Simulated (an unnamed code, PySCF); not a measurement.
# C5H3NOS at 4 levels of theory: results, times and hardware

C5H3NOS (SMILES N#Cc1ccoc1S) has 11 atoms, and is taken here as neutral and with spin multiplicity 1. A run at the CCSD(T)/def2-SVP level (131 basis functions) needed 34 s in the unnamed code, on 2 threads of an Intel Xeon at 2.7 GHz.

Neighbour distances include: C–S 1.75 Å, C–O 1.35 to 1.38 Å, C–N 1.18 Å, C–C 1.37 to 1.45 Å. Single points, computed with the unnamed code. Hardware for each run: 2 threads of an Intel Xeon at 2.7 GHz.

| Method | Basis | Energy (hartree) | Correlation energy (hartree) | Wall time | Notes |
| --- | --- | --- | --- | --- | --- |
| MP2 | def2-TZVPP (301 functions) | −719.37718 | −1.36761 | 20 s | 12 frozen orbitals |
| CCSD(T) | def2-SVP (131 functions) | −718.69558 | −1.19153 | 34 s | 12 frozen orbitals |

No cost ratio is given, since the runs differ in settings.

Another geometry was used too. Neighbour distances include: C–S 1.74 Å, C–O 1.34 to 1.35 Å, C–N 1.15 Å, C–C 1.35 to 1.43 Å. NMR calculation, run with PySCF 2.14.0 (with in-house routines). Settings: pcSseg-1 (158 functions); density fitting; PBE0. Result: mean C shielding 57.3 ppm, mean H shielding 25.52 ppm, HOMO–LUMO gap 5.77 eV.

Neighbour distances include: C–S 1.74 Å, C–O 1.34 to 1.35 Å, C–N 1.15 Å, C–C 1.35 to 1.43 Å. Single point, computed with the unnamed code. Settings: def2-SVP (131 functions); no search from other starts. r²SCAN-D4 took 2.5 s on 2 threads of an Intel Xeon at 2.7 GHz. Result: energy −719.89060 hartree, HOMO–LUMO gap 4.19 eV.

The CCSD(T)/def2-SVP run was launched with `dft run input.yaml --threads 2 --pin off --max-ram 5220MiB --events-out events.jsonl --progress --plain --runs-dir runs`.

Times are wall-clock times, each measured once on a host shared with other jobs, which makes it rough. The times of the unnamed code are those of a development build of December 2026. Unless noted, its times include a search for a lower state from other starts. Results belong to these settings; their convergence is not shown here.
